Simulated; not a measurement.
# C5H7FS at 2 levels of theory: results, times and hardware

C5H7FS (SMILES FCC1=CCCS1) has 14 atoms, and is taken here as neutral and with spin multiplicity 1. A run at the r²SCAN-D4/def2-SVP level (137 basis functions) needed 1.9 s, on 4 threads of an Arm Neoverse V1. Every run below took under ten seconds.

Neighbour distances: C–S 1.76 to 1.83 Å, C–F 1.38 Å, C–C 1.33 to 1.53 Å, C–H 1.08 to 1.10 Å. Single points, run with an electronic-structure code. Each one ran with 4 threads of an Arm Neoverse V1.

| Method | Basis | Energy (hartree) | Wall time | Notes |
| --- | --- | --- | --- | --- |
| r²SCAN-D4 | def2-SVP (137 functions) | −692.21816 | 1.9 s | no search from other starts |
| HF | STO-3G (46 functions) | −682.30503 | 0.18 s |  |

No cost ratio is given, since the runs differ in settings.

The r²SCAN-D4/def2-SVP run was launched with `dft run input.yaml --threads 4 --pin off --max-ram 7830MiB --events-out events.jsonl --progress --plain --runs-dir runs`.

Each time is the wall time of a single run on a host shared with other jobs, which makes it rough. The program was a development build of December 2026, and later builds may differ in speed. Unless noted, its times include a search for a lower state from other starts. The results hold for the settings shown, and need not be converged.
